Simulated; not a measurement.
# Timings for C4H4N2SSi: r²SCAN, CCSD(T) and more

C4H4N2SSi (SMILES [SiH3]C#Cc1ncsn1) has 12 atoms, and is taken here as neutral and with spin multiplicity 1. A run at the CCSD(T)/def2-SVP level (140 basis functions) needed 23 s, on 4 threads of an Arm Neoverse V1.

Neighbour distances include: N–S 1.67 Å, C–S 1.75 Å, Si–C 1.84 Å, C–N 1.31 to 1.38 Å. Single points, run with an electronic-structure code. Hardware for each run: 4 threads of an Arm Neoverse V1.

| Method | Basis | Energy (hartree) | Correlation energy (hartree) | Wall time | Notes |
| --- | --- | --- | --- | --- | --- |
| MP2 | def2-TZVPP (326 functions) | −950.50159 | −1.30092 | 11 s | 16 frozen orbitals |
| CCSD(T) | def2-SVP (140 functions) | −949.80234 | −1.15067 | 23 s | 16 frozen orbitals |

No ratio is drawn from the two times, since the runs differ in settings.

Another geometry was used too. Neighbour distances include: N–S 1.62 Å, C–S 1.74 Å, Si–C 1.85 Å, C–N 1.28 to 1.36 Å. Single point, run with an electronic-structure code. Settings: def2-SVP (140 functions); no search from other starts. r²SCAN-D4 took 1.9 s on 4 threads of an Arm Neoverse V1. Result: energy −951.32801 hartree.

The CCSD(T)/def2-SVP run was launched with `dft run input.yaml --threads 4 --pin off --max-ram 7830MiB --events-out events.jsonl --progress --plain --runs-dir runs`.

Times are wall-clock times, each measured once on a shared host, where other jobs can slow it. The times of the program are those of a development build of December 2026. Unless noted, its times include a search for a lower state from other starts. Results belong to these settings; their convergence is not shown here.
